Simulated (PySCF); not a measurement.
How long does PBE0 take for Si4H6OClF?

Si4H6OClF (SMILES F[SiH]1[SiH](Cl)[SiH]1O[SiH3]) has 13 atoms, and is taken here as neutral and with spin multiplicity 1. An NMR calculation at the PBE0/pcSseg-1 level (184 basis functions) finished in 20 s in PySCF, on 1 thread of an Arm Neoverse V2. Every run below took under a minute.

Neighbour distances include: Si–Cl 2.07 Å, Si–Si 2.36 to 2.44 Å, Si–F 1.64 Å, Si–O 1.61 to 1.65 Å. NMR calculations, computed with PySCF 2.14.0 (with in-house routines). Settings: pcSseg-1 (184 functions); density fitting. Each one ran with 1 thread of an Arm Neoverse V2.

Method  Mean H shielding (ppm)  HOMO–LUMO gap (eV)  Wall time  Notes
PBE0    25.64                   4.37                20 s       continuum solvent, tetrahydrofuran
ωB97X   25.89                   8.50                31 s       continuum solvent, dimethylsulfoxide

No ratio is drawn from the two times, since the runs differ in settings.

Each time is the wall time of a single run on a shared host, where other jobs can slow it. Results belong to these settings; their convergence is not shown here.
